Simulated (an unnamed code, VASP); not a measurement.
# How long does r²SCAN take for SrThF6?

The system is a crystal of composition SrThF6. A relaxation at fixed volume at the r²SCAN-D3(BJ)-ATM level (8 atoms, 6×6×4 k mesh) finished in 10 s in the unnamed code, on 8 threads of an Arm Neoverse V2.

Starting cell: 8 atoms, space group P-6m2, edges of 4.187, 4.187 and 7.524 Å, angles of 90°, 90° and 120°, 14.28 Å³ per atom. Relaxation at fixed volume, computed with the unnamed code. Settings: plane waves to 500 eV with PAW; a 6×6×4 k mesh; no spin polarisation. r²SCAN-D3(BJ)-ATM took 10 s on 8 threads of an Arm Neoverse V2. Result: gap 5.88 eV.

Another cell: 8 atoms, space group P-6m2, edges of 4.290, 4.290 and 7.830 Å, angles of 90°, 90° and 120°, 15.60 Å³ per atom. Single point with forces and stress, computed with VASP 6.6.1. Settings: plane waves to 600 eV with PAW (F, Sr_sv, Th); a 6×6×4 k mesh; no spin polarisation; RPBE. Result: gap 5.16 eV, pressure −2.5 GPa, largest force 0.054 eV/Å.

A busy host probably lengthened the run of RPBE.

The r²SCAN-D3(BJ)-ATM run was launched with `dft run input.yaml --threads 8 --pin off --max-ram 12288MiB --backend cpu --events-out ev --progress --plain --runs-dir out`.

Times are wall-clock times, each measured once on a host shared with other jobs, which makes it rough. The unnamed code was a development build of December 2026, and later builds may differ in speed. Gaps are read on the k mesh, which can miss the band edges. Results belong to these settings; their convergence is not shown here.
